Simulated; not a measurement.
# C2H5OSi: results and run times by method

C2H5OSi has 9 atoms, and is taken here with a charge of +1 and with spin multiplicity 1. A run at the CCSD(T)/def2-TZVPP level (205 basis functions) needed 76 s, on 2 threads of an Arm Neoverse V1. Every run below took under five minutes.

Neighbour distances: Si–O 1.77 Å, Si–C 1.86 Å, C–O 1.23 Å, C–H 1.09 to 1.10 Å. Single points, computed with an electronic-structure code. Settings: def2-TZVPP (205 functions). Hardware for each run: 2 threads of an Arm Neoverse V1.

| Method | Energy (hartree) | Correlation energy (hartree) | HOMO–LUMO gap (eV) | Wall time | Notes |
| --- | --- | --- | --- | --- | --- |
| PBE-D4 | −443.36252 | – | – | 2.0 s |  |
| r²SCAN-D4 | −443.57470 | – | – | 4.5 s |  |
| B3LYP-D4 | −443.72729 | – | – | 2.7 s |  |
| PBE0-D4 | −443.39141 | – | 4.02 | 3.1 s |  |
| ωB97M-V | −443.60905 | – | – | 9.5 s |  |
| CCSD(T) | −442.93844 | −0.71174 | – | 76 s | 8 frozen orbitals |

At the same numerical settings on the same kind of machine, r²SCAN-D4 took about 2.2 times as long as PBE-D4, ωB97M-V about 4.6 times and CCSD(T) about 37 times.

The CCSD(T) run was launched with `dft run in.yaml --threads 2 --pin off --events-out ev --progress --plain --max-ram 4352MiB`.

Times are wall-clock times, each measured once on a host shared with other jobs, which makes it rough. The program was a development build of December 2026, and later builds may differ in speed. Unless noted, its times include a search for a lower state from other starts. The results hold for the settings shown, and need not be converged.
